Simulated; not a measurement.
# How long does r²SCAN take for MgVFeP4O14?

The system is a periodic cell of composition MgVFeP4O14. A run at the r²SCAN level (21 atoms, 5×4×3 k mesh) took 12 min, on 2 threads of an Intel Xeon at 2.5 GHz (Skylake/Cascade Lake).

Cell: 21 atoms, space group P1, edges of 5.008, 6.911 and 8.431 Å, angles of 88.8°, 87.8° and 71.2°, 13.15 Å³ per atom. Single points with forces, stress, populations and field gradients, computed with an electronic-structure code. Settings: a 5×4×3 k mesh; spin-polarised. Each one ran with 2 threads of an Intel Xeon at 2.5 GHz (Skylake/Cascade Lake).

| Method | Basis | Gap (eV) | Pressure (GPa) | Largest force (eV/Å) | Net moment (μB) | Wall time | Notes |
| --- | --- | --- | --- | --- | --- | --- | --- |
| PBE | PAW, 420 eV | 0.15 | −0.2 | 0.986 | 3.00 | 6.8 min | also fields on a grid |
| r²SCAN | PAW, 500 eV | 0.79 | −5.4 | – | 3.00 | 12 min |  |

No ratio is drawn from the two times, since the runs differ in settings. The forces show that the atoms are well away from equilibrium.

The r²SCAN run was launched with `dft run input.yaml --threads 2 --pin off --max-ram 5120MiB --backend cpu --events-out ev --progress --plain --runs-dir out`.

Times are wall-clock times, each measured once on a shared host, where other jobs can slow it. The times of the program are those of a development build of December 2026. With spin, its times can include a search for a lower state. Gaps are read on the k mesh, which can miss the band edges. The results hold for the settings shown, and need not be converged.
